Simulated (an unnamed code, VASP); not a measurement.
RbSb2 at 2 levels of theory: results, times and hardware

The system is a crystal of composition RbSb2. A relaxation of cell and atoms at the r²SCAN+rVV10 level (6 atoms, 6×6×2 k mesh) finished in 55 s in the unnamed code, on 2 threads of an Intel Xeon Platinum 8488C (Sapphire Rapids).

Starting cell: 6 atoms, space group P6_3mc, edges of 4.706, 4.706 and 12.627 Å, angles of 90°, 90° and 120°, 40.37 Å³ per atom. Relaxation of cell and atoms, computed with the unnamed code. Further output: fields on a grid. Settings: plane waves to 500 eV with PAW; a 6×6×2 k mesh; no spin polarisation. r²SCAN+rVV10 took 55 s on 2 threads of an Intel Xeon Platinum 8488C (Sapphire Rapids). Result: relaxed volume 40.77 Å³/atom, no gap.

Another cell: 6 atoms, space group P6_3mc, edges of 4.721, 4.721 and 12.584 Å, angles of 90°, 90° and 120°, 40.48 Å³ per atom. Single point with forces and stress, computed with VASP 6.6.1. Settings: plane waves to 520 eV with PAW (Rb_sv, Sb); a 12×12×4 k mesh; no spin polarisation; PBE-D3(BJ). Result: no gap, pressure 0.1 GPa, largest force 0.016 eV/Å.

The r²SCAN+rVV10 run was launched with:
    dft run input.yaml --threads 2 --pin off --max-ram 2211MiB --backend cpu --events-out ev --progress --plain --runs-dir out

Each time is the wall time of a single run on a host shared with other jobs, which makes it rough. The unnamed code was a development build of December 2026, and later builds may differ in speed. Results belong to these settings; their convergence is not shown here.
